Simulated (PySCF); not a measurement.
# The cost of calculations on C2H4BClS2

C2H4BClS2 (SMILES ClB1SCCS1) has 10 atoms, and is taken here as neutral and with spin multiplicity 1. An NMR calculation at the B3LYP/pcSseg-2 level (293 basis functions) finished in 60 s in PySCF, on 1 thread of an Arm Neoverse V1. Every run below took under five minutes.

Neighbour distances include: B–Cl 1.75 Å, C–S 1.83 Å, B–S 1.80 Å, C–C 1.51 Å. NMR calculations, run with PySCF 2.14.0 (with in-house routines). Settings: pcSseg-2 (293 functions); density fitting. Hardware for each run: 1 thread of an Arm Neoverse V1.
- KT2: 62 s; mean C shielding 135.1 ppm, mean H shielding 27.74 ppm, HOMO–LUMO gap 4.37 eV
- PBE: 68 s; mean C shielding 131.7 ppm, mean H shielding 27.77 ppm, HOMO–LUMO gap 4.28 eV
- B3LYP: 60 s; mean C shielding 133.1 ppm, mean H shielding 28.14 ppm, HOMO–LUMO gap 5.91 eV
- PBE0: 48 s; mean C shielding 139.5 ppm, mean H shielding 27.99 ppm, HOMO–LUMO gap 6.29 eV
- mPW1PW91: 59 s; mean C shielding 138.8 ppm, mean H shielding 28.06 ppm, HOMO–LUMO gap 6.31 eV

At the same numerical settings on the same kind of machine, PBE0 took about 0.71 times as long as PBE. A ratio under one can come from fewer iterations or a quieter host.

Times are wall-clock times, each measured once on a host shared with other jobs, which makes it rough. Results belong to these settings; their convergence is not shown here.
